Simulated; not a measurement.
# How long does r²SCAN take for CH3BFSn?

CH3BFSn (SMILES B[CH][Sn][F]) has 7 atoms, and is taken here as neutral and with spin multiplicity 2. A run at the r²SCAN-D4/def2-SVP level (83 basis functions) finished in 2.9 s, on 2 threads of an Arm Neoverse V2. Every run below took under ten seconds.

Neighbour distances include: Sn–F 2.07 Å, Sn–C 2.24 Å, B–C 1.48 Å, C–H 1.09 Å. Single points, run with an electronic-structure code. Settings: unrestricted. Each run used 2 threads of an Arm Neoverse V2.
- r²SCAN-D4 (def2-SVP, 83 functions; no search from other starts; core potential): 2.9 s; energy −378.71566 hartree
- HF (STO-3G, 45 functions): 1.7 s; energy −6124.75975 hartree

No cost ratio is given, since the runs differ in settings. ⟨S²⟩ of the unrestricted determinant reaches 0.98, against 0.75 for a pure spin state.

The r²SCAN-D4/def2-SVP run was launched with `dft run input.yaml --threads 2 --pin off --max-ram 4350MiB --events-out events.jsonl --progress --plain --runs-dir runs`.

Each time is the wall time of a single run on a host shared with other jobs, which makes it rough. The program was a development build of December 2026, and later builds may differ in speed. Unless noted, its times include a search for a lower state from other starts. The results hold for the settings shown, and need not be converged.
